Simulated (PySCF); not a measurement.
# How long does PBE0 take for C5H6B?

C5H6B (SMILES [bH-]1ccccc1) has 12 atoms, and is taken here with a charge of −1 and with spin multiplicity 1. An NMR calculation at the PBE0/cc-pVDZ level (114 basis functions) took 8.9 s in PySCF, on 1 thread of an Intel Xeon Platinum 8375C (Ice Lake). Every run below took under a minute.

Neighbour distances: C–C 1.38 to 1.39 Å, B–C 1.50 Å, C–H 1.09 to 1.10 Å, B–H 1.21 Å. NMR calculations, computed with PySCF 2.14.0 (with in-house routines). Settings: density fitting. Each run used 1 thread of an Intel Xeon Platinum 8375C (Ice Lake).
- BP86 (pcSseg-1, 132 functions; also field gradients, a triplet excitation and fields on a grid): 25 s; mean C shielding 54.9 ppm, mean H shielding 25.17 ppm, HOMO–LUMO gap 4.16 eV
- PBE0 (cc-pVDZ, 114 functions): 8.9 s; mean C shielding 75.8 ppm, mean H shielding 25.22 ppm, HOMO–LUMO gap 6.00 eV

No cost ratio is given, since the runs differ in settings.

Each time is the wall time of a single run on a host shared with other jobs, which makes it rough. Results belong to these settings; their convergence is not shown here.
